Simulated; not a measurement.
The cost of calculations on CHBGe

CHBGe has 4 atoms, and is taken here as neutral and with spin multiplicity 1. A run at the CCSDT(Q)/cc-pVTZ level (117 basis functions) finished in 9.5 s, on one NVIDIA H100 GPU and 2 threads of an AMD EPYC 7R13 (Zen 3). Every run below took under a minute.

Neighbour distances: Ge–C 2.11 Å, B–Ge 1.93 Å, B–C 1.36 Å, C–H 1.08 Å. Single points, computed with an electronic-structure code.

Method         Basis                    Energy (hartree)  Correlation energy (hartree)  Dipole (D)  Wall time  Hardware                                            Notes
PBE            cc-pVDZ (60 functions)   −2140.01419       –                             –           5.5 s      1 thread, Intel Xeon at 2.5 GHz                     unrestricted
revPBE         cc-pVDZ (60 functions)   −2140.24729       –                             –           3.7 s      1 thread, Intel Xeon at 2.5 GHz                     unrestricted
r²SCAN         cc-pVDZ (60 functions)   −2140.36171       –                             1.13        10 s       1 thread, Intel Xeon at 2.5 GHz                     unrestricted; also forces
HF             cc-pVDZ (60 functions)   −2138.34905       –                             –           17 s       1 thread, Intel Xeon at 2.5 GHz                     unrestricted
B3LYP          cc-pVDZ (60 functions)   −2140.46544       –                             –           7.5 s      1 thread, Intel Xeon at 2.5 GHz                     unrestricted
r²SCAN0        cc-pVDZ (60 functions)   −2140.33348       –                             –           16 s       1 thread, Intel Xeon at 2.5 GHz                     unrestricted
ωB97M-V        cc-pVDZ (60 functions)   −2140.27748       –                             1.20        23 s       1 thread, Intel Xeon at 2.5 GHz                     unrestricted; also forces
B2PLYP         cc-pVDZ (60 functions)   −2139.92990       –                             –           13 s       1 thread, Intel Xeon at 2.5 GHz                     16 frozen orbitals; unrestricted
RPA@PBE        cc-pVDZ (60 functions)   −2138.79213       −0.47530                      –           12 s       1 thread, Intel Xeon at 2.5 GHz                     16 frozen orbitals; unrestricted
MRCISD+Q(8,8)  cc-pVDZ (60 functions)   −2138.67277       –                             –           25 s       1 thread, Intel Xeon at 2.5 GHz                     frozen core
CCSD(T)        cc-pVDZ (60 functions)   −2138.67341       −0.32590                      –           9.5 s      1 thread, Intel Xeon at 2.5 GHz                     16 frozen orbitals; also forces
CCSD(T)        cc-pVTZ (117 functions)  −2138.81658       −0.38259                      –           19 s       1 thread, AMD EPYC 7R13 (Zen 3)                     16 frozen orbitals; also forces
BCCD(T)        cc-pVDZ (60 functions)   −2138.67349       −0.32445                      –           55 s       1 thread, Intel Xeon at 2.5 GHz                     16 frozen orbitals; unrestricted
CCSDT(Q)       cc-pVDZ (60 functions)   −2138.67584       −0.32833                      –           37 s       1 thread, Intel Xeon at 2.5 GHz                     16 frozen orbitals
CCSDT(Q)       cc-pVTZ (117 functions)  −2138.81904       −0.38506                      –           9.5 s      1 × NVIDIA H100 + 2 threads, AMD EPYC 7R13 (Zen 3)  16 frozen orbitals

On like hardware and at like settings, CCSDT(Q)/cc-pVDZ took about 1.5 times as long as MRCISD+Q(8,8)/cc-pVDZ. No ratio to MRCISD+Q(8,8)/cc-pVDZ is drawn for the other higher levels, since the runs differ in hardware or settings. ⟨S²⟩ of the unrestricted determinant reaches 0.27, against 0.00 for a pure spin state. CCSDT(Q)/cc-pVTZ lies 2.46 millihartree below CCSD(T)/cc-pVTZ. The T1 diagnostic reaches 0.082, so coupled cluster is less dependable here than usual. A busy host probably lengthened several of these runs.

The CCSDT(Q)/cc-pVTZ run was launched with:
    dft run in.yaml --threads 2 --pin off --events-out ev --progress --plain --max-ram 24576MiB --backend cuda --devices 0, --max-vram 18GiB

Times are wall-clock times, each measured once on a shared host, where other jobs can slow it. Other jobs may have used the GPU too. The times of the program are those of a development build of December 2026. Unless noted, its times include a search for a lower state from other starts. Results belong to these settings; their convergence is not shown here.
